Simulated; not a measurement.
# The cost of calculations on Si2H3O2Cl3

Si2H3O2Cl3 (SMILES O[Si](O)(Cl)[SiH](Cl)Cl) has 10 atoms, and is taken here as neutral and with spin multiplicity 1. A run at the CCSD(T)/def2-TZVPP level (314 basis functions) finished in 34 s, on one NVIDIA H100 GPU and 2 threads of an AMD EPYC 7R13 (Zen 3). Every run below took under a minute.

Neighbour distances include: Si–Cl 2.04 to 2.06 Å, Si–Si 2.33 Å, Si–O 1.62 to 1.63 Å, Si–H 1.48 Å. Single points, run with an electronic-structure code. Each one ran with one NVIDIA H100 GPU and 2 threads of an AMD EPYC 7R13 (Zen 3).

| Method | Basis | Energy (hartree) | Correlation energy (hartree) | HOMO–LUMO gap (eV) | Dipole (D) | Wall time | Notes |
| --- | --- | --- | --- | --- | --- | --- | --- |
| PBE-D4 | def2-TZVPP (314 functions) | −2111.23773 | – | 5.51 | 2.14 | 12 s | also forces |
| r²SCAN-D4 | def2-TZVPP (314 functions) | −2112.03941 | – | 6.10 | 2.21 | 16 s | also forces |
| B3LYP-D4 | def2-TZVPP (314 functions) | −2112.34627 | – | 7.28 | 2.16 | 17 s | also forces |
| PBE0-D4 | def2-TZVPP (314 functions) | −2111.40342 | – | 7.63 | – | 13 s |  |
| ωB97X-V | def2-TZVPP (314 functions) | −2111.89928 | – | 12.03 | – | 19 s |  |
| B2PLYP | def2-TZVPP (314 functions) | −2111.52350 | – | – | – | 19 s | 27 frozen orbitals |
| MP2 | def2-QZVPP (554 functions) | −2109.70331 | −1.38946 | – | – | 22 s | 27 frozen orbitals |
| CCSD(T) | def2-TZVPP (314 functions) | −2109.63704 | −1.38690 | – | – | 34 s | 27 frozen orbitals |

No ratio to PBE-D4/def2-TZVPP is drawn for the higher levels, because of different settings or a GPU on a shared host. A busy host probably lengthened these runs.

The CCSD(T)/def2-TZVPP run was launched with `dft run in.yaml --threads 2 --pin off --events-out ev --progress --plain --max-ram 32768MiB --backend cuda --devices 0, --max-vram 18GiB`.

Times are wall-clock times, each measured once on a shared host, where other jobs can slow it. Other jobs may have used the GPU too. The program was a development build of December 2026, and later builds may differ in speed. Unless noted, its times include a search for a lower state from other starts. The results hold for the settings shown, and need not be converged.
